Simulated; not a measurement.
GeSiPH at 11 levels of theory: results, times and hardware

GeSiPH has 4 atoms, and is taken here with a charge of +1 and with spin multiplicity 4, which need not be its ground state. A run at the CCSDT(Q)/cc-pVDZ level (68 basis functions) took 1.8 min, on 1 thread of an Arm Neoverse V2.

Neighbour distances: Ge–P 2.70 Å, Ge–Si 2.30 Å, Si–P 2.20 Å, P–H 1.44 Å. Single points, computed with an electronic-structure code. Settings: cc-pVDZ (68 functions). Hardware for each run: 1 thread of an Arm Neoverse V2.

Method    Energy (hartree)  Correlation energy (hartree)  Wall time  Notes
PBE       −2707.40279       –                             14 s       unrestricted
r²SCAN    −2707.94884       –                             39 s       unrestricted; also forces
HF        −2705.22508       –                             7.0 s      unrestricted
B3LYP     −2708.09300       –                             6.5 s      unrestricted
BHLYP     −2707.99052       –                             13 s       unrestricted
ωB97X-V   −2707.69801       –                             42 s       unrestricted
B2PLYP    −2707.33729       –                             14 s       24 frozen orbitals; unrestricted
MP2       −2705.46682       −0.25331                      15 s       19 frozen orbitals; restricted open-shell
RPA@PBE   −2705.62594       −0.43868                      22 s       24 frozen orbitals; unrestricted
CCSD(T)   −2705.50469       −0.27961                      47 s       24 frozen orbitals; unrestricted; also forces
CCSDT(Q)  −2705.50835       −0.28326                      1.8 min    24 frozen orbitals; unrestricted

No ratio to PBE is drawn for the higher levels, because of different settings or searches for a lower state. CCSDT(Q) lies 3.66 millihartree below CCSD(T).

The CCSDT(Q) run was launched with:
    dft run in.yaml --threads 1 --pin off --events-out ev --progress --plain --max-ram 2393MiB

Each time is the wall time of a single run on a host shared with other jobs, which makes it rough. The program was a development build of December 2026, and later builds may differ in speed. Unless noted, its times include a search for a lower state from other starts. The results hold for the settings shown, and need not be converged.
